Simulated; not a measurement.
# How long does CCSD(T) take for C4H6F4?

C4H6F4 (SMILES FCC(CF)C(F)F) has 14 atoms, and is taken here as neutral and with spin multiplicity 1. A run at the CCSD(T)/def2-TZVPP level (332 basis functions) needed 18 s, on one NVIDIA H100 GPU and 2 threads of an AMD EPYC 7R13 (Zen 3). Every run below took under a minute.

Neighbour distances: C–F 1.36 to 1.38 Å, C–C 1.51 to 1.52 Å, C–H 1.09 to 1.10 Å. Single points, run with an electronic-structure code. Each one ran with one NVIDIA H100 GPU and 2 threads of an AMD EPYC 7R13 (Zen 3).

| Method | Basis | Energy (hartree) | Correlation energy (hartree) | HOMO–LUMO gap (eV) | Dipole (D) | Wall time | Notes |
| --- | --- | --- | --- | --- | --- | --- | --- |
| LDA | def2-TZVPP (332 functions) | −551.66544 | – | 7.93 | – | 4.8 s |  |
| revPBE-D4 | def2-TZVPP (332 functions) | −555.48551 | – | 8.16 | – | 3.7 s |  |
| B97M-V | def2-TZVPP (332 functions) | −555.50030 | – | 8.95 | – | 7.5 s |  |
| r²SCAN-D4 | def2-TZVPP (332 functions) | −555.38792 | – | 8.98 | 0.41 | 4.4 s | also forces |
| HSE06-D4 | def2-TZVPP (332 functions) | −555.05818 | – | 10.04 | – | 6.0 s |  |
| PBE0-D4 | def2-TZVPP (332 functions) | −555.08381 | – | 10.83 | – | 7.5 s |  |
| r²SCANh-D4 | def2-TZVPP (332 functions) | −555.36013 | – | 9.98 | – | 6.5 s |  |
| PBE-QIDH | def2-TZVPP (332 functions) | −555.00710 | – | – | – | 6.0 s | 8 frozen orbitals |
| MP2 | def2-QZVPP (636 functions) | −554.77928 | −1.80279 | – | – | 7.0 s | 8 frozen orbitals |
| RPA@PBE | def2-TZVPP (332 functions) | −555.43206 | −2.57358 | – | – | 11 s | 8 frozen orbitals |
| CCSD(T) | def2-TZVPP (332 functions) | −554.70739 | −1.75477 | – | – | 18 s | 8 frozen orbitals |

No ratio to LDA/def2-TZVPP is drawn for the higher levels, because of different settings or a GPU on a shared host.

The CCSD(T)/def2-TZVPP run was launched with `dft run in.yaml --threads 2 --pin off --events-out ev --progress --plain --max-ram 32768MiB --backend cuda --devices 0, --max-vram 18GiB`.

Each time is the wall time of a single run on a host shared with other jobs, which makes it rough. Other jobs may have used the GPU too. The program was a development build of December 2026, and later builds may differ in speed. Unless noted, its times include a search for a lower state from other starts. Results belong to these settings; their convergence is not shown here.
